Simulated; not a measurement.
# The cost of calculations on C4H9F3Si

C4H9F3Si (SMILES CCC(C)(F)[SiH](F)F) has 17 atoms, and is taken here as neutral and with spin multiplicity 1. A run at the CCSD(T)/def2-SVP level (161 basis functions) needed 77 s, on 4 threads of an Arm Neoverse V1.

Neighbour distances include: Si–F 1.62 Å, Si–C 1.90 Å, C–F 1.42 Å, C–C 1.52 to 1.53 Å. Single points, run with an electronic-structure code. Each one ran with 4 threads of an Arm Neoverse V1.

| Method | Basis | Energy (hartree) | Correlation energy (hartree) | Wall time | Notes |
| --- | --- | --- | --- | --- | --- |
| MP2 | def2-TZVPP (385 functions) | −745.87021 | −1.56226 | 21 s | 12 frozen orbitals |
| CCSD(T) | def2-SVP (161 functions) | −744.95861 | −1.31547 | 77 s | 12 frozen orbitals |

No ratio is drawn from the two times, since the runs differ in settings.

Another geometry was used too. Neighbour distances include: Si–F 1.60 Å, Si–C 1.92 Å, C–F 1.41 Å, C–C 1.52 to 1.53 Å. Single point, computed with an electronic-structure code. Settings: def2-SVP (161 functions); no search from other starts. r²SCAN-D4 took 2.5 s on 4 threads of an Arm Neoverse V1. Result: energy −746.30046 hartree.

The CCSD(T)/def2-SVP run was launched with `dft run input.yaml --threads 4 --pin off --max-ram 7830MiB --events-out events.jsonl --progress --plain --runs-dir runs`.

Each time is the wall time of a single run on a host shared with other jobs, which makes it rough. The program was a development build of December 2026, and later builds may differ in speed. Unless noted, its times include a search for a lower state from other starts. Results belong to these settings; their convergence is not shown here.
